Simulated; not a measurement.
# Timings for Hf2N: PBE and r²SCAN

The system is a crystal of composition Hf2N. A run at the r²SCAN level (3 atoms, 12×12×8 k mesh) needed 12 s, on 1 thread of an Intel Xeon 6975P-C (Granite Rapids).

Cell: 3 atoms, space group P-3m1, edges of 3.240, 3.240 and 5.180 Å, angles of 90°, 90° and 120°, 15.70 Å³ per atom. Single points with forces and stress, run with an electronic-structure code. Settings: a 12×12×8 k mesh; no spin polarisation. Each run used 1 thread of an Intel Xeon 6975P-C (Granite Rapids).

| Method | Basis | Gap (eV) | Pressure (GPa) | Largest force (eV/Å) | Wall time | Notes |
| --- | --- | --- | --- | --- | --- | --- |
| PBE | PAW, 420 eV | none | 0.0 | 0.002 | 34 s | also bands on a path, DOS, Bader charges, populations and fields on a grid |
| r²SCAN | PAW, 500 eV | none | −2.4 | 0.011 | 12 s |  |

No cost ratio is given, since the runs differ in settings.

The r²SCAN run was launched with `dft run input.yaml --threads 1 --pin off --max-ram 2560MiB --backend cpu --events-out ev --progress --plain --runs-dir out`.

Times are wall-clock times, each measured once on a shared host, where other jobs can slow it. The program was a development build of December 2026, and later builds may differ in speed. The results hold for the settings shown, and need not be converged.
